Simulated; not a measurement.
# C2H4BNa: results and run times by method

C2H4BNa has 8 atoms, and is taken here as neutral and with spin multiplicity 1. A run at the r²SCAN-D4/def2-SVP level (77 basis functions) needed 2.5 s, on 1 thread of an Arm Neoverse V1. Every run below took under ten seconds.

Neighbour distances include: Na–C 2.31 to 2.90 Å, Na–B 2.56 Å, C–C 1.52 Å, B–C 1.44 to 1.58 Å. Single points, computed with an electronic-structure code. Each run used 1 thread of an Arm Neoverse V1.
- r²SCAN-D4 (def2-SVP, 77 functions; no search from other starts): 2.5 s; energy −265.44720 hartree
- HF (STO-3G, 28 functions): 0.14 s; energy −261.26625 hartree

No ratio is drawn from the two times, since the runs differ in settings.

The r²SCAN-D4/def2-SVP run was launched with `dft run input.yaml --threads 1 --pin off --max-ram 2610MiB --events-out events.jsonl --progress --plain --runs-dir runs`.

Times are wall-clock times, each measured once on a shared host, where other jobs can slow it. The times of the program are those of a development build of December 2026. Unless noted, its times include a search for a lower state from other starts. Results belong to these settings; their convergence is not shown here.
